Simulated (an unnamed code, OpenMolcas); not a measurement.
# C9H12: RPBE and B97-2

C9H12 has 21 atoms, and is taken here with a charge of +1 and with spin multiplicity 2. A run at the B97-2/6-31G* level (150 basis functions) needed 86 s in OpenMolcas, on 1 thread of an Arm Neoverse V1.

Neighbour distances: C–C 1.38 to 1.53 Å, C–H 1.08 to 1.09 Å. Single point with forces, run with OpenMolcas 26.06. Settings: 6-31G* (150 functions); unrestricted. B97-2 took 86 s on 1 thread of an Arm Neoverse V1. Result: energy −349.76500 hartree.

Another geometry was used too. Neighbour distances: C–C 1.39 to 1.53 Å, C–H 1.08 to 1.09 Å. Single point, run with the unnamed code. Settings: x2c-TZVPPall (447 functions); unrestricted; RPBE on one NVIDIA H100 GPU and 2 threads of an AMD EPYC 7R13 (Zen 3). Result: energy −350.17290 hartree.

The B97-2/6-31G* run was launched with `pymolcas job.inp > job.log`.

Times are wall-clock times, each measured once on a shared host, where other jobs can slow it. The unnamed code was a development build of December 2026. The results hold for the settings shown, and need not be converged.
